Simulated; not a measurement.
# How long does HSE06 take for Zn26Se27?

The system is a supercell of composition Zn26Se27 with a charge of −1 per cell. A run at the HSE06 level (53 atoms, 1×1×1 shifted k mesh) needed 4.5 min, on one NVIDIA H100 GPU and 2 threads of an AMD EPYC 7R13 (Zen 3). Every run below took under five minutes.

Cell: 53 atoms, edges of 12.017 Å, angles of 60°, 23.15 Å³ per atom. Single points with forces, computed with an electronic-structure code. Settings: spin-polarised; total moment held. Each run used one NVIDIA H100 GPU and 2 threads of an AMD EPYC 7R13 (Zen 3).
- PBE (plane waves to 420 eV with PAW (an earlier set); 2×2×2 shifted mesh): 8.8 s; no gap, largest force 0.121 eV/Å, net moment 1.00 μB
- r²SCAN (plane waves to 500 eV with PAW (an earlier set); 1×1×1 shifted mesh): 5.3 s; no gap, largest force 0.285 eV/Å, net moment 1.00 μB
- HSE06 (plane waves to 420 eV with PAW (an earlier set); 1×1×1 shifted mesh): 4.5 min; largest force 0.224 eV/Å

No ratio to PBE is drawn for r²SCAN or HSE06, since the runs differ in settings. At one k point in this cell, the results of HSE06 may be off.

Times are wall-clock times, each measured once on a host shared with other jobs, which makes it rough. Other jobs may have used the GPU too. The program was a development build of December 2026, and later builds may differ in speed. With spin, its times can include a search for a lower state. The 1×1×1 mesh is coarse, and a denser one would cost more. Results belong to these settings; their convergence is not shown here.
